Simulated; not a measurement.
# What PBE and CCSD(T) cost for Mg3Se3

Mg3Se3 has 6 atoms, and is taken here as neutral and with spin multiplicity 1. A run at the CCSD(T)/def2-SVP level (150 basis functions) finished in 57 s, on 4 threads of an Arm Neoverse V2, building on an earlier run. Every run below took under a minute.

Neighbour distances: Se–Se 2.44 Å, Mg–Se 2.42 to 3.14 Å, Mg–Mg 2.80 to 2.97 Å. Single points, run with an electronic-structure code. Settings: no search from other starts; started from an earlier run. Hardware for each run: 4 threads of an Arm Neoverse V2.
- BLYP-D4 (def2-TZVP, 240 functions): 3.7 s; energy −7805.24955 hartree, HOMO–LUMO gap 1.61 eV
- PBE-D4 (def2-TZVP, 240 functions; also forces): 4.5 s; energy −7803.67533 hartree, HOMO–LUMO gap 1.64 eV, dipole 2.23 D
- r²SCAN-D4 (def2-TZVP, 240 functions): 9.5 s; energy −7805.00358 hartree, HOMO–LUMO gap 1.83 eV
- BHLYP-D4 (def2-TZVP, 240 functions): 9.0 s; energy −7805.08276 hartree, HOMO–LUMO gap 4.17 eV
- PBE0-D4 (def2-TZVP, 240 functions): 9.0 s; energy −7803.95648 hartree, HOMO–LUMO gap 2.95 eV
- CCSD(T) (def2-SVP, 150 functions; 30 frozen orbitals): 57 s; energy −7798.29670 hartree, correlation energy −0.84222 hartree

No ratio to PBE-D4/def2-TZVP is drawn for the higher levels, since the runs differ in settings.

The CCSD(T)/def2-SVP run was launched with `dft run in.yaml --threads 4 --pin off --events-out ev --progress --plain --max-ram 4787MiB`.

Each time is the wall time of a single run on a host shared with other jobs, which makes it rough. The program was a development build of December 2026, and later builds may differ in speed. Results belong to these settings; their convergence is not shown here.
